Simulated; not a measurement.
# What PBEsol and HSE06 cost for SiO2

The system is a periodic cell of composition SiO2. A run at the HSE06 level (72 atoms, 1×1×1 shifted k mesh) needed 18 s, on one NVIDIA GB300 GPU and 8 threads of an Arm Neoverse V2. Every run below took under a minute.

Cell: 72 atoms, space group P1, edges of 9.476, 9.476 and 10.886 Å, angles of 90°, 90° and 120°, 11.76 Å³ per atom. Single points with forces, populations and analysis of states, run with an electronic-structure code. Settings: plane waves to 420 eV with PAW; a 1×1×1 shifted k mesh; no spin polarisation; symmetry off. Each one ran with one NVIDIA GB300 GPU and 8 threads of an Arm Neoverse V2.

| Method | Gap (eV) | Largest force (eV/Å) | Wall time | Notes |
| --- | --- | --- | --- | --- |
| PBEsol | 6.65 | 11.718 | 3.9 s | also stress |
| HSE06 | 8.63 | 11.796 | 18 s |  |

No cost ratio is given, since the runs differ in settings. The gap is 1.98 eV wider with HSE06 than with PBEsol. The forces show that the atoms are well away from equilibrium.

Times are wall-clock times, each measured once on a host shared with other jobs, which makes it rough. Other jobs may have used the GPU too. The program was a development build of December 2026, and later builds may differ in speed. Gaps are read on the k mesh, which can miss the band edges. The 1×1×1 mesh is coarse, and a denser one would cost more. The results hold for the settings shown, and need not be converged.
